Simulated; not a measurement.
# What HF and r²SCAN cost for CHClGeIn

CHClGeIn (SMILES [Cl][Ge]=[CH][In]) has 5 atoms, and is taken here as neutral and with spin multiplicity 2. A run at the r²SCAN-D4/def2-SVP level (95 basis functions) needed 2.9 s, on 2 threads of an Intel Xeon 6975P-C (Granite Rapids).

Neighbour distances: In–C 2.32 Å, Ge–Cl 2.21 Å, Ge–C 1.98 Å, C–H 1.11 Å. Single points, computed with an electronic-structure code. Settings: unrestricted. Each one ran with 2 threads of an Intel Xeon 6975P-C (Granite Rapids).
- r²SCAN-D4 (def2-SVP, 95 functions; no search from other starts; core potential): 2.9 s; energy −2765.59021 hartree
- HF (STO-3G, 60 functions): 4.5 s; energy −8227.12889 hartree

No ratio is drawn from the two times, since the runs differ in settings.

The r²SCAN-D4/def2-SVP run was launched with `dft run input.yaml --threads 2 --pin off --max-ram 4350MiB --events-out events.jsonl --progress --plain --runs-dir runs`.

Times are wall-clock times, each measured once on a shared host, where other jobs can slow it. The program was a development build of December 2026, and later builds may differ in speed. Unless noted, its times include a search for a lower state from other starts. Results belong to these settings; their convergence is not shown here.
